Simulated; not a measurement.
# Timings for Ge2H4: PBE, PBE0 and more

Ge2H4 has 6 atoms, and is taken here with a charge of −1 and with spin multiplicity 2. A run at the PBE0-D4/def2-TZVPD level (144 basis functions) needed 4.3 s, on 4 threads of an Arm Neoverse V1.

Neighbour distances: Ge–Ge 2.38 Å, Ge–H 1.54 to 1.88 Å. Single points, computed with an electronic-structure code. Settings: def2-TZVPD (144 functions); unrestricted. Each one ran with 4 threads of an Arm Neoverse V1.
- PBE-D4 (no search from other starts; started from an earlier run): 2.4 s; energy −4155.74739 hartree
- r²SCAN-D4 (no search from other starts; started from an earlier run): 6.0 s; energy −4156.36083 hartree
- PBE0-D4: 4.3 s; energy −4155.85324 hartree

No ratio to PBE-D4 is drawn for r²SCAN-D4 or PBE0-D4, because of different settings or a start from an earlier run. The highest filled level lies above zero in at least one run, where the extra charge is then held only by the finite basis.

The PBE0-D4 run was launched with `dft run in.yaml --threads 4 --pin off --events-out ev --progress --plain --max-ram 3916MiB`.

Times are wall-clock times, each measured once on a host shared with other jobs, which makes it rough. The program was a development build of December 2026, and later builds may differ in speed. Unless noted, its times include a search for a lower state from other starts. The results hold for the settings shown, and need not be converged.
